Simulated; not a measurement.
How long does r²SCAN take for AlBH4Cl?

AlBH4Cl has 7 atoms, and is taken here with a charge of −1 and with spin multiplicity 1. A run at the r²SCAN-D4/def2-SVPD level (103 basis functions) took 1.7 s, on 2 threads of an Intel Xeon Platinum 8375C (Ice Lake). Every run below took under ten seconds.

Neighbour distances: Al–Cl 2.16 Å, B–Cl 1.90 Å, B–H 1.20 Å. No bond of normal length joins AlBH3Cl and H, which come within 1.94 Å. Single points, run with an electronic-structure code. Each run used 2 threads of an Intel Xeon Platinum 8375C (Ice Lake).

Method     Basis                      Energy (hartree)  Wall time  Notes
r²SCAN-D4  def2-SVPD (103 functions)  −729.58918        1.7 s      no search from other starts
HF         STO-3G (27 functions)      −720.11501        0.18 s

No cost ratio is given, since the runs differ in settings.

The r²SCAN-D4/def2-SVPD run was launched with:
    dft run input.yaml --threads 2 --pin off --max-ram 4350MiB --events-out events.jsonl --progress --plain --runs-dir runs

Times are wall-clock times, each measured once on a host shared with other jobs, which makes it rough. The program was a development build of December 2026, and later builds may differ in speed. Unless noted, its times include a search for a lower state from other starts. The results hold for the settings shown, and need not be converged.
